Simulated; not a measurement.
# What LDA and CCSD(T) cost for C2H3FHfO2

C2H3FHfO2 (SMILES C#[C][Hf]([OH])([OH])[F]) has 9 atoms, and is taken here as neutral and with spin multiplicity 1. A run at the CCSD(T)/def2-TZVPP level (253 basis functions) finished in 5.7 min, on 4 threads of an Arm Neoverse V2. Every run below took under ten minutes.

Neighbour distances include: Hf–F 1.91 Å, Hf–O 1.91 Å, Hf–C 2.20 Å, C–C 1.21 Å. Single points, computed with an electronic-structure code. Settings: core potential. Hardware for each run: 4 threads of an Arm Neoverse V2.

| Method | Basis | Energy (hartree) | Correlation energy (hartree) | HOMO–LUMO gap (eV) | Dipole (D) | Wall time | Notes |
| --- | --- | --- | --- | --- | --- | --- | --- |
| LDA | def2-TZVPP (253 functions) | −374.11206 | – | 5.01 | – | 1.8 s |  |
| BLYP-D4 | def2-TZVPP (253 functions) | −376.59905 | – | 5.01 | – | 2.5 s |  |
| B97M-V | def2-TZVPP (253 functions) | −376.58171 | – | 5.49 | – | 10 s |  |
| r²SCAN-D4 | def2-TZVPP (253 functions) | −376.51964 | – | 5.52 | 2.85 | 5.5 s | also forces |
| HSE06-D4 | def2-TZVPP (253 functions) | −376.27182 | – | 6.38 | – | 3.4 s |  |
| PBE0-D4 | def2-TZVPP (253 functions) | −376.28840 | – | 7.16 | – | 3.1 s |  |
| r²SCANh-D4 | def2-TZVPP (253 functions) | −376.48036 | – | 6.29 | – | 5.5 s |  |
| B2PLYP | def2-TZVPP (253 functions) | −376.34553 | – | – | – | 6.5 s | 5 frozen orbitals |
| MP2 | def2-QZVPP (456 functions) | −375.96287 | −1.48129 | – | – | 16 s | 5 frozen orbitals |
| RPA@PBE | def2-TZVPP (253 functions) | −376.41332 | −2.03210 | – | – | 7.0 s | 5 frozen orbitals |
| CCSD(T) | def2-TZVPP (253 functions) | −375.87313 | −1.40699 | – | – | 5.7 min | 5 frozen orbitals |

With matching settings and hardware, B2PLYP/def2-TZVPP took about 3.5 times as long as LDA/def2-TZVPP, RPA@PBE/def2-TZVPP about 3.8 times and CCSD(T)/def2-TZVPP about 190 times. No ratio to LDA/def2-TZVPP is drawn for r²SCAN-D4/def2-TZVPP or MP2/def2-QZVPP, since the runs differ in settings.

The CCSD(T)/def2-TZVPP run was launched with `dft run in.yaml --threads 4 --pin off --events-out ev --progress --plain --max-ram 10444MiB`.

Each time is the wall time of a single run on a host shared with other jobs, which makes it rough. The program was a development build of December 2026, and later builds may differ in speed. Unless noted, its times include a search for a lower state from other starts. Results belong to these settings; their convergence is not shown here.
